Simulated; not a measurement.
Mn2S3: results and run times by method

The system is a crystal of composition Mn2S3. A run at the r²SCAN level (5 atoms, 12×12×4 k mesh) needed 2.1 min, on 1 thread of an Arm Neoverse V1. Every run below took under five minutes.

Cell: 5 atoms, space group P-3m1, edges of 3.482, 3.482 and 9.335 Å, angles of 90°, 90° and 120°, 19.60 Å³ per atom. Single points with forces, stress and populations, computed with an electronic-structure code. Settings: a 12×12×4 k mesh; spin-polarised. Each one ran with 1 thread of an Arm Neoverse V1.

Method  Basis        Gap (eV)  Pressure (GPa)  Largest force (eV/Å)  Net moment (μB)  Wall time  Notes
PBE     PAW, 420 eV  none      0.0             0.002                 7.84             1.9 min    started from an earlier run; also bands on a path, DOS, Bader charges and fields on a grid
r²SCAN  PAW, 500 eV  none      1.1             0.130                 8.00             2.1 min

No ratio is drawn from the two times, since the runs differ in settings.

The r²SCAN run was launched with:
    dft run input.yaml --threads 1 --pin off --max-ram 2560MiB --backend cpu --events-out ev --progress --plain --runs-dir out

Each time is the wall time of a single run on a shared host, where other jobs can slow it. The times of the program are those of a development build of December 2026. With spin, its times can include a search for a lower state. Some runs may not have reached the lowest state. The results hold for the settings shown, and need not be converged.
